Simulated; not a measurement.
# How long does r²SCAN take for CH7MgNSn?

CH7MgNSn has 11 atoms, and is taken here as neutral and with spin multiplicity 1. A run at the r²SCAN-D4/def2-SVP level (107 basis functions) finished in 2.4 s, on 2 threads of an Arm Neoverse V1. Every run below took under ten seconds.

Neighbour distances include: Mg–Sn 2.72 Å, Sn–C 2.28 Å, Mg–N 2.14 Å, Mg–C 2.55 Å. Single points, run with an electronic-structure code. Hardware for each run: 2 threads of an Arm Neoverse V1.

| Method | Basis | Energy (hartree) | Wall time | Notes |
| --- | --- | --- | --- | --- |
| r²SCAN-D4 | def2-SVP (107 functions) | −511.26333 | 2.4 s | no search from other starts; core potential |
| HF | STO-3G (53 functions) | −6255.63203 | 0.42 s |  |

No cost ratio is given, since the runs differ in settings.

The r²SCAN-D4/def2-SVP run was launched with `dft run input.yaml --threads 2 --pin off --max-ram 4350MiB --events-out events.jsonl --progress --plain --runs-dir runs`.

Each time is the wall time of a single run on a host shared with other jobs, which makes it rough. The program was a development build of December 2026, and later builds may differ in speed. Unless noted, its times include a search for a lower state from other starts. The results hold for the settings shown, and need not be converged.
